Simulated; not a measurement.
# CH2NSn: results and run times by method

CH2NSn (SMILES C#[N+][SnH]) has 5 atoms, and is taken here with a charge of +1 and with spin multiplicity 1. A run at the CCSD(T)/def2-TZVPP level (140 basis functions) took 36 s, on 1 thread of an Arm Neoverse V1.

Neighbour distances: Sn–N 2.33 Å, C–N 1.15 Å, Sn–H 1.77 Å, C–H 1.09 Å. Single points, run with an electronic-structure code. Settings: core potential. Each run used 1 thread of an Arm Neoverse V1.

| Method | Basis | Energy (hartree) | Correlation energy (hartree) | HOMO–LUMO gap (eV) | Wall time | Notes |
| --- | --- | --- | --- | --- | --- | --- |
| PBE0 | def2-TZVPD (148 functions) | −307.99318 | – | 4.23 | 4.5 s | also forces |
| CCSD(T) | def2-TZVPP (140 functions) | −307.27623 | −0.66002 | – | 36 s | 6 frozen orbitals |

No ratio is drawn from the two times, since the runs differ in settings.

Another geometry was used too. Neighbour distances: Sn–N 2.36 Å, C–N 1.14 Å, Sn–H 1.88 Å, C–H 1.07 Å. Single point, computed with an electronic-structure code. Settings: def2-SVP (64 functions); no search from other starts; core potential. r²SCAN-D4 took 2.0 s on 1 thread of an Arm Neoverse V1. Result: energy −308.00362 hartree.

The CCSD(T)/def2-TZVPP run was launched with `dft run input.yaml --threads 1 --pin off --max-ram 2610MiB --events-out events.jsonl --progress --plain --runs-dir runs`.

Each time is the wall time of a single run on a shared host, where other jobs can slow it. The program was a development build of December 2026, and later builds may differ in speed. Unless noted, its times include a search for a lower state from other starts. The results hold for the settings shown, and need not be converged.
